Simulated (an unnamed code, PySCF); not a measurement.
# How long does CCSD(T) take for CH10N2OSi2?

CH10N2OSi2 (SMILES CN[SiH](N)O[SiH3]) has 16 atoms, and is taken here as neutral and with spin multiplicity 1. A run at the CCSD(T)/def2-SVP level (142 basis functions) took 28 s in the unnamed code, on 4 threads of an Arm Neoverse V1.

Neighbour distances include: Si–O 1.67 to 1.69 Å, Si–N 1.73 Å, C–N 1.45 Å, Si–H 1.50 to 1.51 Å. Single points, run with the unnamed code. Each run used 4 threads of an Arm Neoverse V1.

| Method | Basis | Energy (hartree) | Correlation energy (hartree) | Wall time | Notes |
| --- | --- | --- | --- | --- | --- |
| MP2 | def2-TZVPP (348 functions) | −806.68330 | −1.08927 | 12 s | 14 frozen orbitals |
| CCSD(T) | def2-SVP (142 functions) | −806.06124 | −0.95761 | 28 s | 14 frozen orbitals |

No cost ratio is given, since the runs differ in settings.

Another geometry was used too. Neighbour distances include: Si–O 1.61 to 1.63 Å, Si–N 1.71 to 1.72 Å, C–N 1.44 Å, Si–H 1.46 to 1.47 Å. NMR calculation with field gradients and fields on a grid, run with PySCF 2.14.0 (with in-house routines). Settings: pcSseg-1 (166 functions); density fitting; PBE0. Result: mean C shielding 156.6 ppm, mean H shielding 28.71 ppm, HOMO–LUMO gap 7.31 eV.

Another geometry was used too. Neighbour distances include: Si–O 1.61 to 1.63 Å, Si–N 1.72 Å, C–N 1.44 Å, Si–H 1.46 to 1.47 Å. Single point, run with the unnamed code. Settings: def2-SVP (142 functions); no search from other starts. r²SCAN-D4 took 2.2 s on 4 threads of an Arm Neoverse V1. Result: energy −807.42763 hartree.

The CCSD(T)/def2-SVP run was launched with `dft run input.yaml --threads 4 --pin off --max-ram 7830MiB --events-out events.jsonl --progress --plain --runs-dir runs`.

Times are wall-clock times, each measured once on a host shared with other jobs, which makes it rough. The unnamed code was a development build of December 2026, and later builds may differ in speed. Unless noted, its times include a search for a lower state from other starts. Results belong to these settings; their convergence is not shown here.
